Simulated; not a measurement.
# What HF and r²SCAN cost for CH7BSiSn

CH7BSiSn has 11 atoms, and is taken here as neutral and with spin multiplicity 1. A run at the r²SCAN-D4/def2-SVP level (107 basis functions) finished in 1.8 s, on 2 threads of an Arm Neoverse V2.

Neighbour distances include: Sn–Si 2.63 Å, B–Si 1.94 Å, B–C 1.58 Å, Sn–H 1.82 Å. Single points, computed with an electronic-structure code. Each one ran with 2 threads of an Arm Neoverse V2.
- r²SCAN-D4 (def2-SVP, 107 functions; no search from other starts; core potential): 1.8 s; energy −570.77393 hartree
- HF (STO-3G, 53 functions): 0.36 s; energy −6314.70135 hartree

No cost ratio is given, since the runs differ in settings.

The r²SCAN-D4/def2-SVP run was launched with `dft run input.yaml --threads 2 --pin off --max-ram 4350MiB --events-out events.jsonl --progress --plain --runs-dir runs`.

Times are wall-clock times, each measured once on a host shared with other jobs, which makes it rough. The program was a development build of December 2026, and later builds may differ in speed. Unless noted, its times include a search for a lower state from other starts. The results hold for the settings shown, and need not be converged.
